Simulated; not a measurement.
# What r²SCAN0 and LC-ωPBE cost for BSiNH8

BSiNH8 (SMILES [BH3-][NH2+][SiH3]) has 11 atoms, and is taken here as neutral and with spin multiplicity 3, which need not be its ground state. A run at the LC-ωPBE/aug-cc-pVTZ level (326 basis functions) needed 52 s, on 4 threads of an Arm Neoverse V2. Every run below took under a minute.

Neighbour distances include: Si–N 1.80 Å, B–N 1.65 Å, Si–H 1.47 to 1.49 Å, N–H 1.02 Å. Single point with forces, computed with an electronic-structure code. Settings: x2c-TZVPPall (216 functions); unrestricted. r²SCAN0 took 14 s on 4 threads of an Arm Neoverse V2. Result: energy −374.26232 hartree, dipole 2.17 D.

Another geometry was used too. Neighbour distances include: Si–N 1.65 Å, B–N 1.52 Å, Si–H 1.36 to 1.37 Å, N–H 0.93 Å. The geometry need not be a minimum. Single point, computed with an electronic-structure code. Settings: aug-cc-pVTZ (326 functions); restricted open-shell. LC-ωPBE took 52 s on 4 threads of an Arm Neoverse V2. Result: energy −373.49253 hartree.

The LC-ωPBE/aug-cc-pVTZ run was launched with `dft run in.yaml --threads 4 --pin off --events-out ev --progress --plain --max-ram 10444MiB`.

Each time is the wall time of a single run on a host shared with other jobs, which makes it rough. The program was a development build of December 2026, and later builds may differ in speed. Unless noted, its times include a search for a lower state from other starts. Results belong to these settings; their convergence is not shown here.
